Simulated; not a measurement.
BePH2: results and run times by method

BePH2 has 4 atoms, and is taken here as neutral and with spin multiplicity 4, which need not be its ground state. A run at the CCSD(T)/def2-QZVPP level (166 basis functions) finished in 11 s, on 4 threads of an Arm Neoverse V1. Every run below took under a minute.

Neighbour distances: Be–P 2.36 Å, P–H 1.43 Å, Be–H 1.40 Å. Single points, computed with an electronic-structure code. Settings: def2-QZVPP (166 functions); unrestricted.

Method   Energy (hartree)  Correlation energy (hartree)  Wall time  Hardware                    Notes
BLYP     −357.14908        –                             3.6 s      1 thread, Arm Neoverse V1
PBE      −356.96341        –                             3.1 s      1 thread, Arm Neoverse V1
B97M-V   −357.08500        –                             13 s       1 thread, Arm Neoverse V1
r²SCAN   −357.12232        –                             7.0 s      1 thread, Arm Neoverse V1
HF       −356.43202        –                             2.4 s      1 thread, Arm Neoverse V1
B3LYP    −357.18516        –                             4.3 s      1 thread, Arm Neoverse V1
PBE0     −356.99758        –                             4.2 s      1 thread, Arm Neoverse V1
ωB97M-V  −357.10448        –                             13 s       1 thread, Arm Neoverse V1
B2PLYP   −357.00763        –                             7.0 s      1 thread, Arm Neoverse V1   6 frozen orbitals
CCSD(T)  −356.63917        −0.20714                      11 s       4 threads, Arm Neoverse V1  6 frozen orbitals

No ratio to PBE is drawn for the higher levels, because of different hardware or searches for a lower state.

The CCSD(T) run was launched with:
    dft run in.yaml --threads 4 --pin off --events-out ev --progress --plain --max-ram 9574MiB

Times are wall-clock times, each measured once on a host shared with other jobs, which makes it rough. The program was a development build of December 2026, and later builds may differ in speed. Unless noted, its times include a search for a lower state from other starts. The results hold for the settings shown, and need not be converged.
